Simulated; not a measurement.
# What PBE and CCSDT(Q) cost for HfSiH3

HfSiH3 has 5 atoms, and is taken here with a charge of +1 and with spin multiplicity 5, which need not be its ground state. A run at the CCSDT(Q)/def2-TZVPP level (140 basis functions) took 1.8 min, on one NVIDIA H100 GPU and 2 threads of an AMD EPYC 7R13 (Zen 3). Every run below took under five minutes.

Neighbour distances: Hf–Si 2.79 Å, Si–H 1.49 Å. Single points, computed with an electronic-structure code. Settings: def2-TZVPP (140 functions); unrestricted; core potential.

| Method | Energy (hartree) | Correlation energy (hartree) | Wall time | Hardware | Notes |
| --- | --- | --- | --- | --- | --- |
| PBE | −338.72227 | – | 16 s | 1 × NVIDIA H100 + 2 threads, AMD EPYC 7R13 (Zen 3) |  |
| r²SCAN | −338.86267 | – | 14 s | 1 × NVIDIA H100 + 2 threads, AMD EPYC 7R13 (Zen 3) |  |
| HF | −337.80212 | – | 29 s | 1 thread, AMD EPYC 7R13 (Zen 3) |  |
| B3LYP | −338.89940 | – | 6.0 s | 1 × NVIDIA H100 + 2 threads, AMD EPYC 7R13 (Zen 3) |  |
| PBE0 | −338.72616 | – | 7.0 s | 1 × NVIDIA H100 + 2 threads, AMD EPYC 7R13 (Zen 3) |  |
| ωB97M-V | −338.73828 | – | 8.0 s | 1 × NVIDIA H100 + 2 threads, AMD EPYC 7R13 (Zen 3) |  |
| B2PLYP | −338.56090 | – | 8.0 s | 1 × NVIDIA H100 + 2 threads, AMD EPYC 7R13 (Zen 3) | 9 frozen orbitals |
| RPA@PBE | −338.13114 | −0.36193 | 10 s | 1 × NVIDIA H100 + 2 threads, AMD EPYC 7R13 (Zen 3) | 9 frozen orbitals |
| CCSD(T) | −337.97839 | −0.17627 | 28 s | 1 × NVIDIA H100 + 2 threads, AMD EPYC 7R13 (Zen 3) | 9 frozen orbitals |
| CCSDT(Q) | −337.97968 | −0.17755 | 1.8 min | 1 × NVIDIA H100 + 2 threads, AMD EPYC 7R13 (Zen 3) | 9 frozen orbitals |

No ratio to PBE is drawn for the higher levels, because of searches for a lower state. CCSDT(Q) lies 1.29 millihartree below CCSD(T).

The CCSDT(Q) run was launched with `dft run in.yaml --threads 2 --pin off --events-out ev --progress --plain --max-ram 24576MiB --backend cuda --devices 0, --max-vram 18GiB`.

Each time is the wall time of a single run on a shared host, where other jobs can slow it. Other jobs may have used the GPU too. The times of the program are those of a development build of December 2026. Unless noted, its times include a search for a lower state from other starts. Results belong to these settings; their convergence is not shown here.
